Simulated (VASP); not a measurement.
# The cost of calculations on CaAgN

The system is a crystal of composition CaAgN. A run at the r²SCAN level (3 atoms, 6×6×4 k mesh) finished in 1.8 min in VASP, with 1 MPI rank on an AMD EPYC 7R13 (Zen 3). Every run below took under five minutes.

Cell: 3 atoms, space group P-6m2, edges of 4.144, 4.144 and 4.200 Å, angles of 90°, 90° and 120°, 20.82 Å³ per atom. Single points with forces and stress, computed with VASP 6.6.1. Settings: a 6×6×4 k mesh; no spin polarisation. Hardware for each run: 1 MPI rank on an AMD EPYC 7R13 (Zen 3).
- LDA (plane waves to 600 eV with PAW (Ag, Ca_sv, N)): 25 s; no gap, pressure −6.0 GPa
- PBE (plane waves to 600 eV with PAW (Ag, Ca_sv, N); also fields on a grid): 42 s; no gap, pressure −0.3 GPa
- r²SCAN (plane waves to 660 eV with PAW (Ag, Ca_sv, N)): 1.8 min; no gap, pressure −1.5 GPa

No ratio to PBE is drawn for r²SCAN, since the runs differ in settings. The time of r²SCAN includes a first step with PBE, which took 26 s. A busy host probably lengthened the run of PBE.

Each step of the r²SCAN run was launched with `mpirun -np 1 vasp_std > vasp.out`.

Each time is the wall time of a single run on a host shared with other jobs, which makes it rough. Results belong to these settings; their convergence is not shown here.
